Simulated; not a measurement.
# CH4FO2Si: results and run times by method

CH4FO2Si (SMILES [CH2]O[SiH](O)F) has 9 atoms, and is taken here as neutral and with spin multiplicity 2. A run at the r²SCAN-D4/def2-SVP level (94 basis functions) needed 2.2 s, on 2 threads of an Arm Neoverse V2.

Neighbour distances include: Si–F 1.61 Å, Si–O 1.60 to 1.62 Å, C–O 1.34 Å, Si–H 1.44 Å. Single points, run with an electronic-structure code. Settings: unrestricted. Hardware for each run: 2 threads of an Arm Neoverse V2.
- r²SCAN-D4 (def2-SVP, 94 functions; no search from other starts): 2.2 s; energy −579.89328 hartree
- HF (STO-3G, 33 functions): 0.14 s; energy −571.05821 hartree

No ratio is drawn from the two times, since the runs differ in settings.

The r²SCAN-D4/def2-SVP run was launched with `dft run input.yaml --threads 2 --pin off --max-ram 4350MiB --events-out events.jsonl --progress --plain --runs-dir runs`.

Each time is the wall time of a single run on a shared host, where other jobs can slow it. The times of the program are those of a development build of December 2026. Unless noted, its times include a search for a lower state from other starts. The results hold for the settings shown, and need not be converged.
